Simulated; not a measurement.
# C3H9BO: results and run times by method

C3H9BO (SMILES BCC(C)O) has 14 atoms, and is taken here as neutral and with spin multiplicity 1. A run at the CCSD(T)/def2-TZVPP level (281 basis functions) needed 2.8 min, on 4 threads of an AMD EPYC 7B13 (Zen 3). Every run below took under five minutes.

Neighbour distances include: C–O 1.42 Å, C–C 1.52 Å, B–C 1.55 Å, O–H 0.96 Å. Single points, run with an electronic-structure code. Hardware for each run: 4 threads of an AMD EPYC 7B13 (Zen 3).

| Method | Basis | Energy (hartree) | Correlation energy (hartree) | HOMO–LUMO gap (eV) | Dipole (D) | Wall time | Notes |
| --- | --- | --- | --- | --- | --- | --- | --- |
| PBE-D4 | def2-TZVPP (281 functions) | −219.57660 | – | 4.11 | 2.01 | 2.3 s | also forces |
| r²SCAN-D4 | def2-TZVPP (281 functions) | −219.73713 | – | 4.87 | 2.02 | 3.9 s | also forces |
| B3LYP-D4 | def2-TZVPP (281 functions) | −219.89784 | – | 6.31 | 2.01 | 4.7 s | also forces |
| PBE0-D4 | def2-TZVPP (281 functions) | −219.60845 | – | 6.78 | – | 2.6 s |  |
| ωB97X-V | def2-TZVPP (281 functions) | −219.80682 | – | 11.50 | – | 6.5 s |  |
| B2PLYP | def2-TZVPP (281 functions) | −219.67545 | – | – | – | 5.5 s | 5 frozen orbitals |
| MP2 | def2-QZVPP (555 functions) | −219.39245 | −0.92646 | – | – | 24 s | 5 frozen orbitals |
| CCSD(T) | def2-TZVPP (281 functions) | −219.40694 | −0.95144 | – | – | 2.8 min | 5 frozen orbitals |

With matching settings and hardware, r²SCAN-D4/def2-TZVPP took about 1.7 times as long as PBE-D4/def2-TZVPP, and B3LYP-D4/def2-TZVPP about 2.0 times. No ratio to PBE-D4/def2-TZVPP is drawn for the other higher levels, since the runs differ in settings.

The CCSD(T)/def2-TZVPP run was launched with `dft run in.yaml --threads 4 --pin off --events-out ev --progress --plain --max-ram 10444MiB`.

Each time is the wall time of a single run on a shared host, where other jobs can slow it. The times of the program are those of a development build of December 2026. Unless noted, its times include a search for a lower state from other starts. The results hold for the settings shown, and need not be converged.
